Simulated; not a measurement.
What PBE and CCSD(T) cost for C3H6AlN

C3H6AlN has 11 atoms, and is taken here as neutral and with spin multiplicity 1. A run at the CCSD(T)/def2-TZVPP level (250 basis functions) took 1.7 min, on 4 threads of an Arm Neoverse V2. Every run below took under five minutes.

Neighbour distances include: Al–N 2.01 Å, Al–C 1.98 Å, C–N 1.27 to 1.84 Å, C–C 1.42 to 1.50 Å. Single points, run with an electronic-structure code. Hardware for each run: 4 threads of an Arm Neoverse V2.

Method     Basis                       Energy (hartree)  Correlation energy (hartree)  HOMO–LUMO gap (eV)  Dipole (D)  Wall time  Notes
PBE-D4     def2-TZVPP (250 functions)  −414.73768        –                             3.68                3.44        2.2 s      also forces
r²SCAN-D4  def2-TZVPP (250 functions)  −414.96340        –                             4.14                3.56        4.4 s      also forces
B3LYP-D4   def2-TZVPP (250 functions)  −415.13101        –                             5.55                3.52        4.0 s      also forces
PBE0-D4    def2-TZVPP (250 functions)  −414.77007        –                             6.01                –           2.5 s
ωB97X-V    def2-TZVPP (250 functions)  −414.99620        –                             10.68               –           7.0 s
B2PLYP     def2-TZVPP (250 functions)  −414.82266        –                             –                   –           4.9 s      9 frozen orbitals
MP2        def2-QZVPP (478 functions)  −414.27790        −0.82561                      –                   –           20 s       9 frozen orbitals
CCSD(T)    def2-TZVPP (250 functions)  −414.28724        −0.85000                      –                   –           1.7 min    9 frozen orbitals

On like hardware and at like settings, r²SCAN-D4/def2-TZVPP took about 1.9 times as long as PBE-D4/def2-TZVPP, and B3LYP-D4/def2-TZVPP about 1.8 times. No ratio to PBE-D4/def2-TZVPP is drawn for the other higher levels, since the runs differ in settings.

The CCSD(T)/def2-TZVPP run was launched with:
    dft run in.yaml --threads 4 --pin off --events-out ev --progress --plain --max-ram 10444MiB

Each time is the wall time of a single run on a host shared with other jobs, which makes it rough. The program was a development build of December 2026, and later builds may differ in speed. Unless noted, its times include a search for a lower state from other starts. The results hold for the settings shown, and need not be converged.
